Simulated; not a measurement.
# What PBE and r²SCAN cost for Cd2TeO

The system is a crystal of composition Cd2TeO. A run at the r²SCAN level (8 atoms, 8×8×8 k mesh) took 2.0 min, on 1 thread of an Intel Xeon at 2.7 GHz.

Cell: 8 atoms, space group I-42d, edges of 7.040 Å, angles of 130.6°, 130.6° and 72.5°, 24.57 Å³ per atom. Single points with forces and stress, run with an electronic-structure code. Settings: an 8×8×8 k mesh; no spin polarisation. Each one ran with 1 thread of an Intel Xeon at 2.7 GHz.

| Method | Basis | Gap (eV) | Pressure (GPa) | Largest force (eV/Å) | Wall time | Notes |
| --- | --- | --- | --- | --- | --- | --- |
| PBE | PAW, 420 eV | none | 0.0 | 0.000 | 6.3 min | also bands on a path, DOS, Bader charges and populations |
| r²SCAN | PAW, 500 eV | none | −2.0 | 0.091 | 2.0 min |  |

No cost ratio is given, since the runs differ in settings.

The r²SCAN run was launched with `dft run input.yaml --threads 1 --pin off --max-ram 2560MiB --backend cpu --events-out ev --progress --plain --runs-dir out`.

Each time is the wall time of a single run on a shared host, where other jobs can slow it. The times of the program are those of a development build of December 2026. The results hold for the settings shown, and need not be converged.
